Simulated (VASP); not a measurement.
# Zn3H at 4 levels of theory: results, times and hardware

The system is a crystal of composition Zn3H. A run at the r²SCAN level (4 atoms, 6×6×6 k mesh) needed 98 s in VASP, with 1 MPI rank on an Intel Xeon 6975P-C (Granite Rapids). Every run below took under five minutes.

Cell: 4 atoms, space group Fm-3m, edges of 4.238 Å, angles of 60°, 13.45 Å³ per atom. Single points with bands on a path, run with VASP 6.6.1. Settings: plane waves to 520 eV with PAW (H, Zn); a 6×6×6 k mesh; no spin polarisation. Hardware for each run: 1 MPI rank on an Intel Xeon 6975P-C (Granite Rapids).
- PBE: 25 s; no gap, pressure 0.3 GPa
- PBEsol: 25 s; no gap, pressure −4.2 GPa
- TB-mBJ: 58 s; no gap
- r²SCAN: 98 s; no gap, pressure −3.1 GPa

No ratio to PBE is drawn for TB-mBJ or r²SCAN, because of possibly different loads on the hosts. The time of TB-mBJ includes a first step with PBE, which took 7.7 s.

The r²SCAN run was launched with `mpirun -np 1 vasp_std > vasp.out`.

Times are wall-clock times, each measured once on a host shared with other jobs, which makes it rough. Results belong to these settings; their convergence is not shown here.
